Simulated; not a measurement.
What PBE and CCSD(T) cost for C4H5

C4H5 has 9 atoms, and is taken here with a charge of −1 and with spin multiplicity 1. A run at the CCSD(T)/def2-TZVPPD level (233 basis functions) needed 2.4 min, on 2 threads of an AMD EPYC 9B45 (Zen 5). Every run below took under five minutes.

Neighbour distances: C–C 1.33 to 1.41 Å, C–H 1.09 to 1.11 Å. Single points, computed with an electronic-structure code. Settings: def2-TZVPPD (233 functions). Each run used 2 threads of an AMD EPYC 9B45 (Zen 5).

Method     Energy (hartree)  Correlation energy (hartree)  HOMO–LUMO gap (eV)  Wall time  Notes
PBE-D4     −155.20059        –                             –                   1.0 s
r²SCAN-D4  −155.30637        –                             –                   1.8 s
B3LYP-D4   −155.42598        –                             –                   1.4 s
PBE0-D4    −155.21033        –                             3.69                1.2 s
ωB97M-V    −155.32417        –                             –                   3.6 s
CCSD(T)    −155.05148        −0.73093                      –                   2.4 min    4 frozen orbitals

At the same numerical settings on the same kind of machine, r²SCAN-D4 took about 1.8 times as long as PBE-D4, ωB97M-V about 3.6 times and CCSD(T) about 150 times. The highest filled level lies above zero in at least one run, where the extra charge is then held only by the finite basis.

The CCSD(T) run was launched with:
    dft run in.yaml --threads 2 --pin off --events-out ev --progress --plain --max-ram 4352MiB

Times are wall-clock times, each measured once on a host shared with other jobs, which makes it rough. The program was a development build of December 2026, and later builds may differ in speed. Unless noted, its times include a search for a lower state from other starts. Results belong to these settings; their convergence is not shown here.
